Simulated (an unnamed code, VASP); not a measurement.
# What r²SCAN cost for Na2PdBr4

The system is a crystal of composition Na2PdBr4. A relaxation of cell and atoms at the r²SCAN+rVV10 level (7 atoms, 4×4×6 k mesh) finished in 38 s in the unnamed code, on 4 threads of an Arm Neoverse V2.

Starting cell: 7 atoms, space group P4/mmm, edges of 7.087, 7.087 and 3.877 Å, angles of 90°, 27.81 Å³ per atom. Relaxation of cell and atoms, run with the unnamed code. Settings: plane waves to 500 eV with PAW; a 4×4×6 k mesh; no spin polarisation. r²SCAN+rVV10 took 38 s on 4 threads of an Arm Neoverse V2. Result: relaxed volume 27.51 Å³/atom, gap 0.97 eV.

The cell is the same as at the start above. Single point with forces, stress and fields on a grid, computed with VASP 6.6.1. Settings: plane waves to 500 eV with PAW (Br, Na_pv, Pd); a 4×4×6 k mesh; no spin polarisation; PBEsol. Result: gap 0.77 eV, pressure 0.0 GPa, largest force 0.007 eV/Å.

The r²SCAN+rVV10 run was launched with `dft run input.yaml --threads 4 --pin off --max-ram 4608MiB --backend cpu --events-out ev --progress --plain --runs-dir out`.

Times are wall-clock times, each measured once on a shared host, where other jobs can slow it. The times of the unnamed code are those of a development build of December 2026. Gaps are read on the k mesh, which can miss the band edges. The results hold for the settings shown, and need not be converged.
